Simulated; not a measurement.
# C3H6F: results and run times by method

C3H6F (SMILES [CH2]C(C)F) has 10 atoms, and is taken here as neutral and with spin multiplicity 2. A run at the CCSD(T)/def2-TZVPP level (208 basis functions) needed 3.9 min, on 4 threads of an Arm Neoverse V1. Every run below took under five minutes.

Neighbour distances: C–F 1.40 Å, C–C 1.48 to 1.51 Å, C–H 1.08 to 1.10 Å. Single points, run with an electronic-structure code. Settings: unrestricted. Hardware for each run: 4 threads of an Arm Neoverse V1.

| Method | Basis | Energy (hartree) | Correlation energy (hartree) | Dipole (D) | Wall time | Notes |
| --- | --- | --- | --- | --- | --- | --- |
| LDA | def2-TZVPP (208 functions) | −216.03014 | – | – | 1.1 s |  |
| revPBE-D4 | def2-TZVPP (208 functions) | −217.74492 | – | – | 2.2 s |  |
| B97M-V | def2-TZVPP (208 functions) | −217.76250 | – | – | 10 s |  |
| r²SCAN-D4 | def2-TZVPP (208 functions) | −217.68576 | – | 1.85 | 5.5 s | also forces |
| HSE06-D4 | def2-TZVPP (208 functions) | −217.54750 | – | – | 3.2 s |  |
| LC-ωPBE | def2-TZVPP (208 functions) | −217.67256 | – | – | 2.8 s |  |
| PBE0-D4 | def2-TZVPP (208 functions) | −217.55943 | – | – | 2.9 s |  |
| PBE-QIDH | def2-TZVPP (208 functions) | −217.52519 | – | – | 4.4 s | 4 frozen orbitals |
| MP2 | def2-QZVPP (408 functions) | −217.38339 | −0.79498 | – | 19 s | 4 frozen orbitals |
| RPA@PBE | def2-TZVPP (208 functions) | −217.75358 | −1.21790 | – | 4.6 s | 4 frozen orbitals |
| CCSD(T) | def2-TZVPP (208 functions) | −217.38233 | −0.80378 | – | 3.9 min | 4 frozen orbitals |

No ratio to LDA/def2-TZVPP is drawn for the higher levels, because of different settings or searches for a lower state.

The CCSD(T)/def2-TZVPP run was launched with `dft run in.yaml --threads 4 --pin off --events-out ev --progress --plain --max-ram 10444MiB`.

Times are wall-clock times, each measured once on a host shared with other jobs, which makes it rough. The program was a development build of December 2026, and later builds may differ in speed. Unless noted, its times include a search for a lower state from other starts. Results belong to these settings; their convergence is not shown here.
